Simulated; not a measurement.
# CH8InOSi: results and run times by method

CH8InOSi (SMILES C[OH+][InH][SiH3]) has 12 atoms, and is taken here with a charge of +1 and with spin multiplicity 1. A run at the r²SCAN-D4/def2-SVP level (112 basis functions) finished in 2.4 s, on 2 threads of an Arm Neoverse V1. Every run below took under ten seconds.

Neighbour distances include: In–Si 2.70 Å, In–O 2.51 Å, C–O 1.44 Å, In–H 1.83 Å. Single points, computed with an electronic-structure code. Hardware for each run: 2 threads of an Arm Neoverse V1.
- r²SCAN-D4 (def2-SVP, 112 functions; no search from other starts; core potential): 2.4 s; energy −597.29942 hartree
- HF (STO-3G, 54 functions): 0.48 s; energy −6084.25518 hartree

No cost ratio is given, since the runs differ in settings.

The r²SCAN-D4/def2-SVP run was launched with `dft run input.yaml --threads 2 --pin off --max-ram 4350MiB --events-out events.jsonl --progress --plain --runs-dir runs`.

Each time is the wall time of a single run on a shared host, where other jobs can slow it. The times of the program are those of a development build of December 2026. Unless noted, its times include a search for a lower state from other starts. The results hold for the settings shown, and need not be converged.
